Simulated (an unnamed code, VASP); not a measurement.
Zn8Se7S at 2 levels of theory: results, times and hardware

The system is a periodic cell of composition Zn8Se7S. A run at the HSE06 level (64 atoms, 1×1×1 shifted k mesh) needed 38 s in the unnamed code, on one NVIDIA GB200 GPU and 8 threads of an Arm Neoverse V2.

Cell: 64 atoms, space group P1, edges of 11.197 Å, angles of 90°, 21.93 Å³ per atom. Single point with forces, populations and analysis of states, run with the unnamed code. Settings: plane waves to 420 eV with PAW; a 1×1×1 shifted k mesh; no spin polarisation; symmetry off. HSE06 took 38 s on one NVIDIA GB200 GPU and 8 threads of an Arm Neoverse V2. Result: gap 3.66 eV, largest force 0.050 eV/Å.

The cell is the same as above. Single point with forces, stress and fields on a grid, computed with VASP 6.6.1. Settings: plane waves to 500 eV with PAW (S, Se, Zn); a 1×1×1 shifted k mesh; no spin polarisation; symmetry off; PBEsol. Result: gap 2.45 eV, pressure 0.3 GPa, largest force 0.035 eV/Å.

The HSE06 run was launched with:
    dft run in.yaml --threads 8 --pin off --max-ram 118750MiB --runs-dir r --events-out ev --progress --plain --backend cuda --devices 0, --max-vram 170GiB

Each time is the wall time of a single run on a shared host, where other jobs can slow it. Other jobs may have used the GPU too. The times of the unnamed code are those of a development build of December 2026. Gaps are read on the k mesh, which can miss the band edges. Results belong to these settings; their convergence is not shown here.
